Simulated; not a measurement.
The cost of calculations on YSi11O24

The system is a supercell of composition YSi11O24 with a charge of −1 per cell. A run at the HSE06 level (36 atoms, 1×1×1 shifted k mesh) finished in 26 s, on 8 threads of an Arm Neoverse V1, building on an earlier run. Every run below took under a minute.

Cell: 36 atoms, edges of 7.454, 7.454 and 10.042 Å, angles of 70.3°, 70.3° and 71.4°, 13.36 Å³ per atom. Single points with forces, computed with an electronic-structure code. Settings: a 1×1×1 shifted k mesh; no spin polarisation. Each run used 8 threads of an Arm Neoverse V1.

Method  Basis                         Gap (eV)  Largest force (eV/Å)  Wall time  Notes
PBE     PAW (an earlier set), 550 eV  5.50      0.015                 4.2 s
r²SCAN  PAW (an earlier set), 500 eV  6.09      0.510                 6.2 s
HSE06   PAW (an earlier set), 420 eV  7.26      0.638                 26 s       started from an earlier run; also populations and analysis of states

No ratio to PBE is drawn for r²SCAN or HSE06, since the runs differ in settings.

The HSE06 run was launched with:
    dft run input.yaml --threads 8 --pin off --max-ram 18841MiB --backend cpu --events-out ev --progress --plain --runs-dir out

Times are wall-clock times, each measured once on a shared host, where other jobs can slow it. The times of the program are those of a development build of December 2026. Gaps lie between the cell's highest filled and lowest empty level on the k mesh. The 1×1×1 mesh is coarse, and a denser one would cost more. Results belong to these settings; their convergence is not shown here.
